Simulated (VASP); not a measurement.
LaAuGe2: results and run times by method

The system is a crystal of composition LaAuGe2. A run at the HSE06 level (8 atoms, 3×3×1 k mesh) finished in 48 min in VASP, with 1 MPI rank on an AMD EPYC (Zen 4).

Cell: 8 atoms, space group P4/nmm, edges of 4.119, 4.119 and 8.925 Å, angles of 90°, 18.93 Å³ per atom. Single point with forces and stress, run with VASP 6.6.1. Settings: plane waves to 500 eV with PAW (Au, Ge_d, La); an 8×8×4 k mesh; no spin polarisation. PBE took 7.2 min with 1 MPI rank on an AMD EPYC (Zen 5). Result: no gap, pressure 19.8 GPa, largest force 0.031 eV/Å.

Another cell: 8 atoms, space group P4/nmm, edges of 4.121, 4.121 and 9.691 Å, angles of 90°, 20.57 Å³ per atom. Single point with forces, stress and fields on a grid, computed with VASP 6.6.1. Settings: plane waves to 410 eV with PAW (Au, Ge_d, La); a 3×3×1 k mesh; no spin polarisation. HSE06 took 48 min with 1 MPI rank on an AMD EPYC (Zen 4). Result: no gap, pressure 11.2 GPa, largest force 1.667 eV/Å.

The forces show that the atoms are well away from equilibrium. The time of HSE06 includes a first step with PBE, which took 40 s.

Each step of the HSE06 run was launched with:
    mpirun -np 1 vasp_std > vasp.out

Times are wall-clock times, each measured once on a shared host, where other jobs can slow it. The 3×3×1 mesh is coarse, and a denser one would cost more. The results hold for the settings shown, and need not be converged.
